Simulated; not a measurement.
Si15C15Te: results and run times by method

The system is a supercell of composition Si15C15Te. A run at the HSE06 level (31 atoms, 1×1×1 shifted k mesh) took 19 s, on one NVIDIA H100 GPU and 2 threads of an AMD EPYC 7R13 (Zen 3), building on an earlier run. Every run below took under a minute.

Cell: 31 atoms, edges of 7.586 Å, angles of 109.5°, 10.84 Å³ per atom. Single points with forces, computed with an electronic-structure code. Settings: a 1×1×1 shifted k mesh; no spin polarisation. Hardware for each run: one NVIDIA H100 GPU and 2 threads of an AMD EPYC 7R13 (Zen 3).

Method  Basis                         Gap (eV)  Largest force (eV/Å)  Wall time  Notes
PBE     PAW (an earlier set), 420 eV  0.82      0.013                 9.9 s      started from an earlier run; also populations and analysis of states
r²SCAN  PAW (an earlier set), 500 eV  1.02      0.226                 7.4 s
HSE06   PAW (an earlier set), 420 eV  –         0.147                 19 s       started from an earlier run; also populations and analysis of states

No ratio to PBE is drawn for r²SCAN or HSE06, because of different settings or a start from an earlier run. At one k point in this cell, the results of HSE06 may be off.

Each time is the wall time of a single run on a host shared with other jobs, which makes it rough. Other jobs may have used the GPU too. The times of the program are those of a development build of December 2026. Gaps lie between the cell's highest filled and lowest empty level on the k mesh. The 1×1×1 mesh is coarse, and a denser one would cost more. Results belong to these settings; their convergence is not shown here.
